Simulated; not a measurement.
# Al17As17H40: results and run times by method

Al17As17H40 has 74 atoms, and is taken here with a charge of +1 and with spin multiplicity 2. A run at the PBE0-D4/def2-SVP level (1050 basis functions) took 45 s, on one NVIDIA H100 GPU and 11 threads of an AMD EPYC 7R13 (Zen 3).

Neighbour distances: Al–As 2.42 to 2.58 Å, As–H 1.52 to 1.53 Å, Al–H 1.60 to 1.62 Å. Single points, run with an electronic-structure code. Settings: def2-SVP (1050 functions); unrestricted; no search from other starts; density fitting. Each run used one NVIDIA H100 GPU and 11 threads of an AMD EPYC 7R13 (Zen 3).
- PBE-D4 (started from an earlier run): 16 s; energy −42142.18480 hartree
- B97M-V (started from an earlier run): 28 s; energy −42142.20773 hartree
- PBE0-D4: 45 s; energy −42143.77836 hartree

No ratio to PBE-D4 is drawn for B97M-V or PBE0-D4, because of different settings or a start from an earlier run.

The PBE0-D4 run was launched with `dft run in.yaml --threads 11 --pin off --events-out ev --progress --plain --max-ram 174080MiB --backend cuda --devices 0, --max-vram 75GiB`.

Times are wall-clock times, each measured once on a host shared with other jobs, which makes it rough. The times of the program are those of a development build of December 2026. Results belong to these settings; their convergence is not shown here.
